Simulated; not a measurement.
# The cost of calculations on C2H7BClN

C2H7BClN (SMILES CB(N)CCl) has 12 atoms, and is taken here as neutral and with spin multiplicity 1. A run at the CCSD(T)/def2-TZVPP level (264 basis functions) finished in 45 s, on 4 threads of an Intel Xeon 6975P-C (Granite Rapids).

Neighbour distances include: C–Cl 1.80 Å, B–N 1.39 Å, B–C 1.57 to 1.59 Å, N–H 1.01 Å. Single points, computed with an electronic-structure code. Hardware for each run: 4 threads of an Intel Xeon 6975P-C (Granite Rapids).

| Method | Basis | Energy (hartree) | Correlation energy (hartree) | HOMO–LUMO gap (eV) | Dipole (D) | Wall time | Notes |
| --- | --- | --- | --- | --- | --- | --- | --- |
| PBE-D4 | def2-TZVPP (264 functions) | −619.96535 | – | 5.49 | 2.85 | 1.6 s | also forces |
| r²SCAN-D4 | def2-TZVPP (264 functions) | −620.24237 | – | 6.10 | 2.92 | 2.8 s | also forces |
| B3LYP-D4 | def2-TZVPP (264 functions) | −620.41109 | – | 7.42 | 2.88 | 3.1 s | also forces |
| PBE0-D4 | def2-TZVPP (264 functions) | −620.02736 | – | 7.90 | – | 2.0 s |  |
| ωB97X-V | def2-TZVPP (264 functions) | −620.25665 | – | 12.46 | – | 4.0 s |  |
| B2PLYP | def2-TZVPP (264 functions) | −620.09280 | – | – | – | 3.3 s | 9 frozen orbitals |
| MP2 | def2-QZVPP (508 functions) | −619.52330 | −0.91751 | – | – | 19 s | 9 frozen orbitals |
| CCSD(T) | def2-TZVPP (264 functions) | −619.52933 | −0.94384 | – | – | 45 s | 9 frozen orbitals |

On like hardware and at like settings, r²SCAN-D4/def2-TZVPP took about 1.8 times as long as PBE-D4/def2-TZVPP, and B3LYP-D4/def2-TZVPP about 2.0 times. No ratio to PBE-D4/def2-TZVPP is drawn for the other higher levels, since the runs differ in settings.

The CCSD(T)/def2-TZVPP run was launched with `dft run in.yaml --threads 4 --pin off --events-out ev --progress --plain --max-ram 10444MiB`.

Each time is the wall time of a single run on a host shared with other jobs, which makes it rough. The times of the program are those of a development build of December 2026. Unless noted, its times include a search for a lower state from other starts. The results hold for the settings shown, and need not be converged.
